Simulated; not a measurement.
The cost of calculations on EuAl2Ge2

The system is a crystal of composition EuAl2Ge2. A run at the HSE06 level (5 atoms, 6×6×4 k mesh) took 2.0 min, on 4 threads of an Intel Xeon Platinum 8488C (Sapphire Rapids), building on an earlier run. Every run below took under five minutes.

Starting cell: 5 atoms, space group P-3m1, edges of 4.228, 4.228 and 7.344 Å, angles of 90°, 90° and 120°, 22.74 Å³ per atom. Relaxations of cell and atoms, run with an electronic-structure code. Further output: populations. Settings: spin-polarised.

Method  Basis        k mesh  Relaxed volume (Å³/atom)  Gap (eV)  Net moment (μB)  Wall time  Hardware                                              Notes
PBE     PAW, 420 eV  8×8×4   22.35                     none      6.86             30 s       4 threads, Arm Neoverse V2
PBEsol  PAW, 420 eV  9×9×4   21.37                     none      6.87             28 s       8 threads, Intel Xeon Platinum 8259CL (Cascade Lake)  also fields on a grid
r²SCAN  PAW, 500 eV  9×9×4   22.14                     none      6.93             61 s       8 threads, Arm Neoverse V1

No ratio to PBE is drawn for r²SCAN, since the runs differ in hardware and settings.

Another cell: 5 atoms, space group P-3m1, edges of 4.254, 4.254 and 7.328 Å, angles of 90°, 90° and 120°, 22.97 Å³ per atom. Single points with forces, stress and populations, run with an electronic-structure code. Settings: plane waves to 420 eV with PAW. Hardware for each run: 4 threads of an Intel Xeon Platinum 8488C (Sapphire Rapids).

Method  k mesh  Gap (eV)  Pressure (GPa)  Largest force (eV/Å)  Net moment (μB)  Wall time  Notes
PBE+U   8×8×4   none      −2.9            0.190                 –                7.1 s      U = 6 eV on Eu; no spin polarisation
HSE06   6×6×4   none      −1.0            0.153                 7.03             2.0 min    spin-polarised; started from an earlier run; also fields on a grid

No ratio is drawn from the two times, since the runs differ in settings.

The HSE06 run was launched with:
    dft run input.yaml --threads 4 --pin off --max-ram 7168MiB --backend cpu --events-out ev --progress --plain --runs-dir out

Times are wall-clock times, each measured once on a shared host, where other jobs can slow it. The times of the program are those of a development build of December 2026. With spin, its times can include a search for a lower state. Some runs may not have reached the lowest state. Results belong to these settings; their convergence is not shown here.
